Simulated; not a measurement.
# How long does CCSD(T) take for C3H8ClNOSi?

C3H8ClNOSi (SMILES C=C[Si](N)(Cl)OC) has 15 atoms, and is taken here as neutral and with spin multiplicity 1. A run at the CCSD(T)/def2-TZVPP level (351 basis functions) took 8.0 s, on one NVIDIA H100 GPU and 2 threads of an AMD EPYC 7R13 (Zen 3).

Neighbour distances include: Si–Cl 2.06 Å, Si–O 1.63 Å, Si–N 1.70 Å, Si–C 1.85 Å. Single points, computed with an electronic-structure code. Hardware for each run: one NVIDIA H100 GPU and 2 threads of an AMD EPYC 7R13 (Zen 3).

| Method | Basis | Energy (hartree) | Correlation energy (hartree) | HOMO–LUMO gap (eV) | Dipole (D) | Wall time | Notes |
| --- | --- | --- | --- | --- | --- | --- | --- |
| PBE-D4 | def2-TZVPP (351 functions) | −998.40642 | – | 4.76 | 2.58 | 3.4 s | also forces |
| r²SCAN-D4 | def2-TZVPP (351 functions) | −998.85299 | – | 5.28 | 2.63 | 3.5 s | also forces |
| PBE0-D4 | def2-TZVPP (351 functions) | −998.49221 | – | 7.22 | – | 2.7 s |  |
| ωB97M-V | def2-TZVPP (351 functions) | −998.90413 | – | 11.68 | 2.63 | 4.9 s | also forces |
| ωB97X-V | def2-TZVPP (351 functions) | −998.85542 | – | 11.93 | – | 4.0 s |  |
| B2PLYP | def2-TZVPP (351 functions) | −998.59579 | – | – | – | 3.2 s | 15 frozen orbitals |
| MP2 | def2-QZVPP (665 functions) | −997.63661 | −1.34440 | – | – | 5.5 s | 15 frozen orbitals |
| CCSD(T) | def2-TZVPP (351 functions) | −997.61942 | −1.36108 | – | – | 8.0 s | 15 frozen orbitals |

No ratio to PBE-D4/def2-TZVPP is drawn for the higher levels, because of different settings or a GPU on a shared host.

The CCSD(T)/def2-TZVPP run was launched with `dft run in.yaml --threads 2 --pin off --events-out ev --progress --plain --max-ram 22528MiB --backend cuda --devices 0, --max-vram 18GiB`.

Times are wall-clock times, each measured once on a shared host, where other jobs can slow it. Other jobs may have used the GPU too. The program was a development build of December 2026, and later builds may differ in speed. Unless noted, its times include a search for a lower state from other starts. The results hold for the settings shown, and need not be converged.
